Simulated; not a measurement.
# What r²SCAN and CCSD(T) cost for C5H9NS2

C5H9NS2 (SMILES N=CC1CCSSC1) has 17 atoms, and is taken here as neutral and with spin multiplicity 1. A run at the CCSD(T)/def2-SVP level (165 basis functions) needed 57 s, on 4 threads of an Arm Neoverse V2.

Neighbour distances include: S–S 2.07 Å, C–S 1.82 Å, C–N 1.26 Å, C–C 1.51 to 1.54 Å. Single points, computed with an electronic-structure code. Each one ran with 4 threads of an Arm Neoverse V2.

| Method | Basis | Energy (hartree) | Correlation energy (hartree) | Wall time | Notes |
| --- | --- | --- | --- | --- | --- |
| MP2 | def2-TZVPP (396 functions) | −1045.57762 | −1.39267 | 15 s | 16 frozen orbitals |
| CCSD(T) | def2-SVP (165 functions) | −1044.86577 | −1.23868 | 57 s | 16 frozen orbitals |

No cost ratio is given, since the runs differ in settings.

Another geometry was used too. Neighbour distances include: S–S 2.03 Å, C–S 1.84 Å, C–N 1.25 Å, C–C 1.51 to 1.54 Å. Single point, computed with an electronic-structure code. Settings: def2-SVP (165 functions); no search from other starts. r²SCAN-D4 took 2.9 s on 4 threads of an Arm Neoverse V2. Result: energy −1046.42776 hartree.

The CCSD(T)/def2-SVP run was launched with `dft run input.yaml --threads 4 --pin off --max-ram 7830MiB --events-out events.jsonl --progress --plain --runs-dir runs`.

Each time is the wall time of a single run on a host shared with other jobs, which makes it rough. The program was a development build of December 2026, and later builds may differ in speed. Unless noted, its times include a search for a lower state from other starts. The results hold for the settings shown, and need not be converged.
